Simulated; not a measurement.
# The cost of calculations on PaGe2

The system is a crystal of composition PaGe2. A run at the r²SCAN level (3 atoms, 10×10×10 k mesh) finished in 2.0 min, on 2 threads of an Arm Neoverse N1. Every run below took under five minutes.

Cell: 3 atoms, space group P6/mmm, edges of 4.347, 4.347 and 3.845 Å, angles of 90°, 90° and 120°, 20.98 Å³ per atom. Single points with forces and stress, run with an electronic-structure code. Settings: a 10×10×10 k mesh. Each run used 2 threads of an Arm Neoverse N1.

| Method | Basis | Gap (eV) | Pressure (GPa) | Wall time | Notes |
| --- | --- | --- | --- | --- | --- |
| PBE | PAW, 420 eV | none | 0.0 | 8.7 s | no spin polarisation |
| r²SCAN | PAW, 500 eV | none | −1.7 | 2.0 min | spin-polarised; also populations and fields on a grid |

No ratio is drawn from the two times, since the runs differ in settings.

The r²SCAN run was launched with `dft run input.yaml --threads 2 --pin off --max-ram 3072MiB --backend cpu --events-out ev --progress --plain --runs-dir out`.

Times are wall-clock times, each measured once on a shared host, where other jobs can slow it. The times of the program are those of a development build of December 2026. With spin, its times can include a search for a lower state. Some runs may not have reached the lowest state. Results belong to these settings; their convergence is not shown here.
